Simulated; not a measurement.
C3H10NO3Ta: results and run times by method

C3H10NO3Ta (SMILES C[O][Ta](=[NH])([O]C)[O]C) has 18 atoms, and is taken here as neutral and with spin multiplicity 1. A run at the CCSD(T)/def2-TZVPP level (413 basis functions) took 17 s, on one NVIDIA H100 GPU and 4 threads of an AMD EPYC 7R13 (Zen 3). Every run below took under a minute.

Neighbour distances include: Ta–O 1.90 Å, Ta–N 1.77 Å, C–O 1.40 Å, N–H 1.01 Å. Single points, computed with an electronic-structure code. Settings: core potential. Each run used one NVIDIA H100 GPU and 4 threads of an AMD EPYC 7R13 (Zen 3).

Method     Basis                       Energy (hartree)  Correlation energy (hartree)  HOMO–LUMO gap (eV)  Dipole (D)  Wall time  Notes
BLYP-D4    def2-TZVPP (413 functions)  −458.04140        –                             5.53                –           3.9 s
revPBE-D4  def2-TZVPP (413 functions)  −458.10961        –                             5.68                –           3.3 s
B97M-V     def2-TZVPP (413 functions)  −458.06237        –                             5.98                –           3.6 s
r²SCAN-D4  def2-TZVPP (413 functions)  −457.95824        –                             6.29                0.66        4.9 s      also forces
HSE06-D4   def2-TZVPP (413 functions)  −457.65666        –                             6.95                –           2.7 s
PBE0-D4    def2-TZVPP (413 functions)  −457.67838        –                             7.71                –           3.8 s
ωB97X-V    def2-TZVPP (413 functions)  −457.97301        –                             11.77               –           3.5 s
B2PLYP     def2-TZVPP (413 functions)  −457.73152        –                             –                   –           3.4 s      7 frozen orbitals
MP2        def2-QZVPP (780 functions)  −457.23247        −2.01290                      –                   –           4.6 s      7 frozen orbitals
RPA@PBE    def2-TZVPP (413 functions)  −457.95098        −2.86949                      –                   –           5.5 s      7 frozen orbitals
CCSD(T)    def2-TZVPP (413 functions)  −457.15574        −1.95600                      –                   –           17 s       7 frozen orbitals

No ratio to BLYP-D4/def2-TZVPP is drawn for the higher levels, because of different settings or a GPU on a shared host.

The CCSD(T)/def2-TZVPP run was launched with:
    dft run in.yaml --threads 4 --pin off --events-out ev --progress --plain --max-ram 41984MiB --backend cuda --devices 0, --max-vram 37GiB

Times are wall-clock times, each measured once on a host shared with other jobs, which makes it rough. Other jobs may have used the GPU too. The times of the program are those of a development build of December 2026. Unless noted, its times include a search for a lower state from other starts. The results hold for the settings shown, and need not be converged.
